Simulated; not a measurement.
# How long does CCSD(T) take for CoO?

CoO has 2 atoms, and is taken here with a charge of +1 and with spin multiplicity 5, which need not be its ground state. A run at the CCSD(T)/def2-QZVPP level (157 basis functions) needed 46 s, on one NVIDIA H100 GPU and 2 threads of an AMD EPYC 7R13 (Zen 3). Every run below took under a minute.

Neighbour distances: Co–O 1.70 Å. Single points, computed with an electronic-structure code. Settings: unrestricted.

| Method | Basis | Energy (hartree) | Correlation energy (hartree) | Wall time | Hardware | Notes |
| --- | --- | --- | --- | --- | --- | --- |
| PBE | def2-TZVPP (95 functions) | −1457.35432 | – | 1.9 s | 1 × NVIDIA H100 + 2 threads, AMD EPYC 7R13 (Zen 3) |  |
| r²SCAN | def2-TZVPP (95 functions) | −1457.60894 | – | 1.7 s | 1 × NVIDIA H100 + 2 threads, AMD EPYC 7R13 (Zen 3) |  |
| HF | def2-TZVPP (95 functions) | −1455.96864 | – | 19 s | 1 thread, AMD EPYC 7R13 (Zen 3) |  |
| B3LYP | def2-TZVPP (95 functions) | −1457.68465 | – | 2.0 s | 1 × NVIDIA H100 + 2 threads, AMD EPYC 7R13 (Zen 3) |  |
| PBE0 | def2-TZVPP (95 functions) | −1457.33343 | – | 2.3 s | 1 × NVIDIA H100 + 2 threads, AMD EPYC 7R13 (Zen 3) |  |
| ωB97M-V | def2-TZVPP (95 functions) | −1457.54183 | – | 4.2 s | 1 × NVIDIA H100 + 2 threads, AMD EPYC 7R13 (Zen 3) |  |
| B2PLYP | def2-TZVPP (95 functions) | −1457.30771 | – | 3.9 s | 1 × NVIDIA H100 + 2 threads, AMD EPYC 7R13 (Zen 3) | 10 frozen orbitals |
| RPA@PBE | def2-TZVPP (95 functions) | −1456.65368 | −0.86384 | 2.7 s | 1 × NVIDIA H100 + 2 threads, AMD EPYC 7R13 (Zen 3) | 10 frozen orbitals |
| CCSD(T) | def2-TZVPP (95 functions) | −1456.44559 | −0.47694 | 22 s | 1 × NVIDIA H100 + 2 threads, AMD EPYC 7R13 (Zen 3) | 10 frozen orbitals |
| CCSD(T) | def2-QZVPP (157 functions) | −1456.51031 | −0.50728 | 46 s | 1 × NVIDIA H100 + 2 threads, AMD EPYC 7R13 (Zen 3) | 10 frozen orbitals |

No ratio to PBE/def2-TZVPP is drawn for the higher levels, because of different settings or searches for a lower state. The T1 diagnostic reaches 0.083, so coupled cluster is less dependable here than usual.

The CCSD(T)/def2-QZVPP run was launched with `dft run in.yaml --threads 2 --pin off --events-out ev --progress --plain --max-ram 24576MiB --backend cuda --devices 0, --max-vram 18GiB`.

Each time is the wall time of a single run on a host shared with other jobs, which makes it rough. Other jobs may have used the GPU too. The program was a development build of December 2026, and later builds may differ in speed. Unless noted, its times include a search for a lower state from other starts. The results hold for the settings shown, and need not be converged.
